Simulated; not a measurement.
# C16H10Se4: results and run times by method

C16H10Se4 (SMILES c1c[se]c(-c2ccc(-c3ccc(-c4ccc[se]4)[se]3)[se]2)c1) has 30 atoms, and is taken here as neutral and with spin multiplicity 1. A run at the PBE0-D4/def2-TZVP level (748 basis functions) finished in 9.0 s, on one NVIDIA H100 GPU and 2 threads of an AMD EPYC 7R13 (Zen 3), building on an earlier run. Every run below took under ten seconds.

Neighbour distances: C–Se 1.87 to 1.90 Å, C–C 1.38 to 1.44 Å, C–H 1.10 Å. Single points, computed with an electronic-structure code. Settings: def2-TZVP (748 functions); no search from other starts; density fitting; started from an earlier run. Hardware for each run: one NVIDIA H100 GPU and 2 threads of an AMD EPYC 7R13 (Zen 3).
- PBE-D4 (also forces): 5.0 s; energy −10219.96427 hartree, HOMO–LUMO gap 1.66 eV
- r²SCAN-D4: 7.5 s; energy −10221.74664 hartree, HOMO–LUMO gap 1.79 eV
- PBE0-D4 (also forces): 9.0 s; energy −10220.29002 hartree, HOMO–LUMO gap 2.93 eV

No ratio to PBE-D4 is drawn for r²SCAN-D4 or PBE0-D4, because of different settings or a start from an earlier run.

The PBE0-D4 run was launched with `dft run in.yaml --threads 2 --pin off --events-out ev --progress --plain --max-ram 32768MiB --backend cuda --devices 0, --max-vram 18GiB`.

Each time is the wall time of a single run on a shared host, where other jobs can slow it. Other jobs may have used the GPU too. The times of the program are those of a development build of December 2026. Results belong to these settings; their convergence is not shown here.
